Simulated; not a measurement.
# Na3Li3: results and run times by method

Na3Li3 has 6 atoms, and is taken here with a charge of +1 and with spin multiplicity 2. A run at the CCSD(T)/def2-TZVPP level (153 basis functions) needed 7.6 min, on 4 threads of an Arm Neoverse V2, building on an earlier run. Every run below took under ten minutes.

Neighbour distances: Na–Li 3.15 to 3.63 Å, Li–Li 2.66 to 2.96 Å. Single points, run with an electronic-structure code. Settings: unrestricted; no search from other starts; started from an earlier run. Each one ran with 4 threads of an Arm Neoverse V2.
- PBE (def2-TZVP, 138 functions): 5.5 s; energy −508.86604 hartree
- r²SCAN (def2-TZVP, 138 functions): 14 s; energy −509.16689 hartree
- PBE0 (def2-TZVP, 138 functions): 6.5 s; energy −508.92124 hartree
- CCSD(T) (def2-TZVPP, 153 functions; 3 frozen orbitals): 7.6 min; energy −508.46938 hartree, correlation energy −0.69448 hartree

No ratio to PBE/def2-TZVP is drawn for r²SCAN/def2-TZVP, PBE0/def2-TZVP or CCSD(T)/def2-TZVPP, because of different settings or a start from an earlier run. ⟨S²⟩ of the unrestricted determinant reaches 1.62, against 0.75 for a pure spin state. The T1 diagnostic reaches 0.060, so coupled cluster is less dependable here than usual.

The CCSD(T)/def2-TZVPP run was launched with `dft run in.yaml --threads 4 --pin off --events-out ev --progress --plain --max-ram 3916MiB`.

Each time is the wall time of a single run on a shared host, where other jobs can slow it. The program was a development build of December 2026, and later builds may differ in speed. The results hold for the settings shown, and need not be converged.
